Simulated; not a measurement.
The cost of calculations on Sn5H2

Sn5H2 has 7 atoms, and is taken here as neutral and with spin multiplicity 1. A run at the CCSD(T)/def2-SVP level (140 basis functions) needed 78 s, on 4 threads of an Arm Neoverse V1, building on an earlier run. Every run below took under five minutes.

Neighbour distances: Sn–Sn 2.82 to 3.29 Å, Sn–H 1.74 to 2.01 Å. Single points, computed with an electronic-structure code. Settings: no search from other starts; core potential; started from an earlier run. Hardware for each run: 4 threads of an Arm Neoverse V1.

Method      Basis                      Energy (hartree)  Correlation energy (hartree)  HOMO–LUMO gap (eV)  Dipole (D)  Wall time  Notes
LDA         def2-TZVP (262 functions)  −1071.20446       –                             1.66                –           2.8 s
PBE-D4      def2-TZVP (262 functions)  −1072.87034       –                             1.69                0.74        6.0 s      also forces
r²SCAN-D4   def2-TZVP (262 functions)  −1073.25613       –                             1.89                –           12 s
HSE06-D4    def2-TZVP (262 functions)  −1072.88879       –                             2.24                –           12 s
PBE0-D4     def2-TZVP (262 functions)  −1072.89431       –                             2.93                –           14 s
r²SCAN0-D4  def2-TZVP (262 functions)  −1073.10874       –                             3.04                –           18 s
MP2         def2-TZVP (262 functions)  −1069.62938       −1.63337                      –                   –           17 s       20 frozen orbitals
CCSD(T)     def2-SVP (140 functions)   −1068.56381       −0.59959                      –                   –           78 s       20 frozen orbitals

No ratio to PBE-D4/def2-TZVP is drawn for the higher levels, since the runs differ in settings.

The CCSD(T)/def2-SVP run was launched with:
    dft run in.yaml --threads 4 --pin off --events-out ev --progress --plain --max-ram 4787MiB

Times are wall-clock times, each measured once on a host shared with other jobs, which makes it rough. The program was a development build of December 2026, and later builds may differ in speed. Results belong to these settings; their convergence is not shown here.
